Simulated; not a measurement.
# C5H6F2OSi: results and run times by method

C5H6F2OSi (SMILES CC1=CC=CO[Si]1(F)F) has 15 atoms, and is taken here as neutral and with spin multiplicity 3, which need not be its ground state. A run at the CCSD(T)/def2-SVP level (160 basis functions) took 5.7 min, on 4 threads of an Arm Neoverse V1. Every run below took under ten minutes.

Neighbour distances include: Si–F 1.61 Å, Si–O 1.67 Å, Si–C 1.82 Å, C–O 1.36 Å. Single points, computed with an electronic-structure code. Settings: unrestricted. Each run used 4 threads of an Arm Neoverse V1.
- MP2 (def2-TZVPP, 374 functions; 13 frozen orbitals): 29 s; energy −757.41285 hartree, correlation energy −1.58381 hartree
- CCSD(T) (def2-SVP, 160 functions; 13 frozen orbitals): 5.7 min; energy −756.50217 hartree, correlation energy −1.35130 hartree

No ratio is drawn from the two times, since the runs differ in settings.

Another geometry was used too. Neighbour distances include: Si–F 1.61 Å, Si–O 1.67 Å, Si–C 1.83 Å, C–O 1.35 Å. Single point, computed with an electronic-structure code. Settings: def2-SVPD (241 functions); unrestricted. PBE0 took 16 s on 4 threads of an Arm Neoverse V1. Result: energy −757.55962 hartree.

The CCSD(T)/def2-SVP run was launched with `dft run input.yaml --threads 4 --pin off --max-ram 7830MiB --events-out events.jsonl --progress --plain --runs-dir runs`.

Times are wall-clock times, each measured once on a shared host, where other jobs can slow it. The program was a development build of December 2026, and later builds may differ in speed. Unless noted, its times include a search for a lower state from other starts. Results belong to these settings; their convergence is not shown here.
